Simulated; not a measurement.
# CH2AlSeSi: results and run times by method

CH2AlSeSi has 6 atoms, and is taken here as neutral and with spin multiplicity 2. A run at the r²SCAN-D4/def2-SVP level (92 basis functions) took 2.9 s, on 2 threads of an Arm Neoverse V2. Every run below took under ten seconds.

Neighbour distances include: Si–Se 2.41 Å, Al–Se 2.98 Å, C–Se 1.96 Å, Si–C 1.83 Å. Single points, run with an electronic-structure code. Settings: unrestricted. Each one ran with 2 threads of an Arm Neoverse V2.

| Method | Basis | Energy (hartree) | Wall time | Notes |
| --- | --- | --- | --- | --- |
| r²SCAN-D4 | def2-SVP (92 functions) | −2972.13760 | 2.9 s | no search from other starts |
| HF | STO-3G (43 functions) | −2936.65404 | 0.50 s |  |

No cost ratio is given, since the runs differ in settings.

The r²SCAN-D4/def2-SVP run was launched with `dft run input.yaml --threads 2 --pin off --max-ram 4350MiB --events-out events.jsonl --progress --plain --runs-dir runs`.

Times are wall-clock times, each measured once on a shared host, where other jobs can slow it. The program was a development build of December 2026, and later builds may differ in speed. Unless noted, its times include a search for a lower state from other starts. Results belong to these settings; their convergence is not shown here.
